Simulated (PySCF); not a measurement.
# C5H10GaGeNO: results and run times by method

C5H10GaGeNO (SMILES [GaH3-][n+]1ccc([O][GeH3])cc1) has 19 atoms, and is taken here as neutral and with spin multiplicity 1. An NMR calculation at the B3LYP/pcSseg-1 level (251 basis functions) took 68 s in PySCF, on 1 thread of an Arm Neoverse V2. Every run below took under five minutes.

Neighbour distances include: Ge–O 1.82 Å, Ga–N 2.11 Å, C–O 1.33 Å, C–N 1.34 Å. NMR calculations, computed with PySCF 2.14.0 (with in-house routines). Settings: pcSseg-1 (251 functions); density fitting. Each run used 1 thread of an Arm Neoverse V2.

| Method | Mean C shielding (ppm) | Mean H shielding (ppm) | HOMO–LUMO gap (eV) | Wall time | Notes |
| --- | --- | --- | --- | --- | --- |
| B3LYP | 34.5 | 25.39 | 5.22 | 68 s |  |
| PBE0 | 39.4 | 25.21 | 6.38 | 69 s | continuum solvent, tetrahydrofuran |

No cost ratio is given, since the runs differ in settings.

Each time is the wall time of a single run on a shared host, where other jobs can slow it. Results belong to these settings; their convergence is not shown here.
